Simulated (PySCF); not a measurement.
# How long does PBE0 take for C6H7ClF2?

C6H7ClF2 (SMILES CC=C1C(F)CC1(F)Cl) has 16 atoms, and is taken here as neutral and with spin multiplicity 1. An NMR calculation at the PBE0/pcSseg-1 level (195 basis functions) needed 36 s in PySCF, on 1 thread of an Intel Xeon Platinum 8488C (Sapphire Rapids). Every run below took under a minute.

Neighbour distances: C–Cl 1.78 Å, C–F 1.37 Å, C–C 1.32 to 1.54 Å, C–H 1.08 to 1.09 Å. NMR calculations with field gradients, computed with PySCF 2.14.0 (with in-house routines). Settings: density fitting. Each run used 1 thread of an Intel Xeon Platinum 8488C (Sapphire Rapids).

| Method | Basis | Mean C shielding (ppm) | Mean H shielding (ppm) | HOMO–LUMO gap (eV) | Wall time | Notes |
| --- | --- | --- | --- | --- | --- | --- |
| LDA | def2-SVPD (249 functions) | 100.9 | 27.77 | 4.45 | 45 s | also a triplet excitation |
| PBE0 | pcSseg-1 (195 functions) | 92.5 | 28.12 | 6.72 | 36 s |  |

No cost ratio is given, since the runs differ in settings.

Each time is the wall time of a single run on a shared host, where other jobs can slow it. The results hold for the settings shown, and need not be converged.
